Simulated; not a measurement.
Hf3C2 at 2 levels of theory: results, times and hardware

The system is a crystal of composition Hf3C2. A run at the r²SCAN level (10 atoms, 8×8×6 k mesh) took 1.7 min, on 1 thread of an Intel Xeon 6975P-C (Granite Rapids). Every run below took under five minutes.

Cell: 10 atoms, space group C2/m, edges of 5.692, 5.692 and 5.690 Å, angles of 99.7°, 99.7° and 119.9°, 15.04 Å³ per atom. Single points with forces and stress, computed with an electronic-structure code. Settings: an 8×8×6 k mesh; no spin polarisation. Hardware for each run: 1 thread of an Intel Xeon 6975P-C (Granite Rapids).

Method  Basis        Gap (eV)  Pressure (GPa)  Largest force (eV/Å)  Wall time  Notes
PBE     PAW, 420 eV  none      0.0             0.006                 4.3 min    also bands on a path, DOS, Bader charges, populations and fields on a grid
r²SCAN  PAW, 500 eV  none      −1.8            0.131                 1.7 min

No cost ratio is given, since the runs differ in settings.

The r²SCAN run was launched with:
    dft run input.yaml --threads 1 --pin off --max-ram 2560MiB --backend cpu --events-out ev --progress --plain --runs-dir out

Each time is the wall time of a single run on a shared host, where other jobs can slow it. The times of the program are those of a development build of December 2026. The results hold for the settings shown, and need not be converged.
